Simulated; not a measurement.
# C9H22O3Si: results and run times by method

C9H22O3Si has 35 atoms, and is taken here with a charge of −1 and with spin multiplicity 2. A run at the PBE0-D4/def2-SVP level (296 basis functions) finished in 33 s, on 4 threads of an Arm Neoverse V1. Every run below took under a minute.

Neighbour distances include: Si–O 1.67 to 1.68 Å, Si–C 1.87 Å, C–O 1.41 to 1.42 Å, C–C 1.53 to 1.54 Å. Single points, computed with an electronic-structure code. Settings: def2-SVP (296 functions); unrestricted; no search from other starts. Each one ran with 4 threads of an Arm Neoverse V1.
- PBE-D4 (started from an earlier run): 16 s; energy −870.01733 hartree
- PBE0-D4: 33 s; energy −870.10494 hartree

No ratio is drawn from the two times, since the runs differ in settings. The highest filled level lies above zero in at least one run, where the extra charge is then held only by the finite basis.

The PBE0-D4 run was launched with `dft run in.yaml --threads 4 --pin off --events-out ev --progress --plain --max-ram 6963MiB`.

Times are wall-clock times, each measured once on a shared host, where other jobs can slow it. The program was a development build of December 2026, and later builds may differ in speed. Results belong to these settings; their convergence is not shown here.
